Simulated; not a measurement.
What HF and r²SCAN cost for C3H9Si

C3H9Si (SMILES C[CH]C[SiH3]) has 13 atoms, and is taken here as neutral and with spin multiplicity 2. A run at the r²SCAN-D4/def2-SVP level (105 basis functions) needed 3.3 s, on 2 threads of an Arm Neoverse V2. Every run below took under ten seconds.

Neighbour distances: Si–C 1.93 Å, C–C 1.46 to 1.48 Å, Si–H 1.46 to 1.47 Å, C–H 1.08 to 1.10 Å. Single points, run with an electronic-structure code. Settings: unrestricted. Each one ran with 2 threads of an Arm Neoverse V2.

Method     Basis                     Energy (hartree)  Wall time  Notes
r²SCAN-D4  def2-SVP (105 functions)  −408.88357        3.3 s      no search from other starts
HF         STO-3G (33 functions)     −403.02302        0.16 s

No cost ratio is given, since the runs differ in settings.

The r²SCAN-D4/def2-SVP run was launched with:
    dft run input.yaml --threads 2 --pin off --max-ram 4350MiB --events-out events.jsonl --progress --plain --runs-dir runs

Each time is the wall time of a single run on a shared host, where other jobs can slow it. The program was a development build of December 2026, and later builds may differ in speed. Unless noted, its times include a search for a lower state from other starts. The results hold for the settings shown, and need not be converged.
